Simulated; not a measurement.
# Li2Al: results and run times by method

Li2Al has 3 atoms, and is taken here with a charge of +1 and with spin multiplicity 1. A run at the CCSD(T)/def2-TZVPP level (80 basis functions) took 0.65 s, on 4 threads of an Arm Neoverse V1, building on an earlier run. Every run below took under ten seconds.

Neighbour distances: Li–Al 2.78 Å. Single points, computed with an electronic-structure code. Settings: no search from other starts. Each one ran with 4 threads of an Arm Neoverse V1.

| Method | Basis | Energy (hartree) | Correlation energy (hartree) | HOMO–LUMO gap (eV) | Wall time | Notes |
| --- | --- | --- | --- | --- | --- | --- |
| LDA | def2-TZVP (65 functions) | −255.91922 | – | 1.11 | 0.25 s | started from an earlier run |
| PBE-D4 | def2-TZVP (65 functions) | −257.06544 | – | 1.19 | 0.40 s | started from an earlier run; also forces |
| r²SCAN-D4 | def2-TZVP (65 functions) | −257.20273 | – | 1.41 | 0.76 s | started from an earlier run |
| HF | STO-3G (19 functions) | −253.61704 | – | 7.27 | 0.05 s |  |
| r²SCANh-D4 | def2-TZVP (65 functions) | −257.20127 | – | 1.95 | 0.80 s | started from an earlier run |
| ωB97M-V | def2-TZVP (65 functions) | −257.21694 | – | 5.90 | 1.2 s | started from an earlier run |
| ωB97X-V | def2-TZVP (65 functions) | −257.19589 | – | 6.42 | 1.0 s | started from an earlier run |
| MP2 | def2-TZVP (65 functions) | −256.74877 | −0.11670 | – | 0.20 s | 5 frozen orbitals; started from an earlier run |
| RPA@PBE | def2-TZVP (65 functions) | −256.88692 | −0.26877 | – | 0.50 s | 5 frozen orbitals; started from an earlier run |
| CCSD(T) | def2-TZVPP (80 functions) | −256.78243 | −0.15018 | – | 0.65 s | 5 frozen orbitals; started from an earlier run |

No ratio to PBE-D4/def2-TZVP is drawn for the higher levels, since the runs differ in settings.

The CCSD(T)/def2-TZVPP run was launched with `dft run in.yaml --threads 4 --pin off --events-out ev --progress --plain --max-ram 3916MiB`.

Each time is the wall time of a single run on a host shared with other jobs, which makes it rough. The program was a development build of December 2026, and later builds may differ in speed. The results hold for the settings shown, and need not be converged.
